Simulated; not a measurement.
# Timings for InHSF: HF and PBE0

InHSF (SMILES [F][InH][S-]) has 4 atoms, and is taken here with a charge of −1 and with spin multiplicity 1. A geometry optimisation at the PBE0-D4/def2-SVP level (63 basis functions) finished in 9.2 s, on 1 thread of an Arm Neoverse V1.

Neighbour distances at the start: In–S 2.30 Å, In–F 2.07 Å, In–H 1.78 Å. Geometry optimisations, run with an electronic-structure code. Settings: def2-SVP (63 functions); core potential. Hardware for each run: 1 thread of an Arm Neoverse V1.
- HF (no search from other starts): 5.2 s; energy −686.63731 hartree
- PBE0-D4: 9.2 s; energy −688.43370 hartree

No ratio is drawn from the two times, since the runs differ in settings.

The PBE0-D4 run was launched with `dft run input.yaml --threads 1 --pin off --max-ram 2048MiB --backend cpu --events-out ev --progress --plain --runs-dir out`.

Each time is the wall time of a single run on a host shared with other jobs, which makes it rough. The program was a development build of December 2026, and later builds may differ in speed. Unless noted, its times include a search for a lower state from other starts. Results belong to these settings; their convergence is not shown here.
